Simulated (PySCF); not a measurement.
# What PBE0 and B3LYP cost for C4H15NOSi3

C4H15NOSi3 (SMILES CN(C)C(=O)[SiH2]C([SiH3])[SiH3]) has 24 atoms, and is taken here as neutral and with spin multiplicity 1. An NMR calculation at the B3LYP/pcSseg-1 level (249 basis functions) finished in 59 s in PySCF, on 1 thread of an Arm Neoverse V1. Every run below took under five minutes.

Neighbour distances include: Si–C 1.87 to 1.94 Å, C–O 1.23 Å, C–N 1.36 to 1.44 Å, Si–H 1.49 to 1.50 Å. NMR calculations, computed with PySCF 2.14.0 (with in-house routines). Settings: pcSseg-1 (249 functions); density fitting. Each one ran with 1 thread of an Arm Neoverse V1.
- B3LYP: 59 s; mean C shielding 122.5 ppm, mean H shielding 28.09 ppm, HOMO–LUMO gap 6.49 eV
- PBE0 (continuum solvent, cyclohexane): 60 s; mean C shielding 128.5 ppm, mean H shielding 27.91 ppm, HOMO–LUMO gap 7.00 eV

No cost ratio is given, since the runs differ in settings.

Times are wall-clock times, each measured once on a shared host, where other jobs can slow it. Results belong to these settings; their convergence is not shown here.
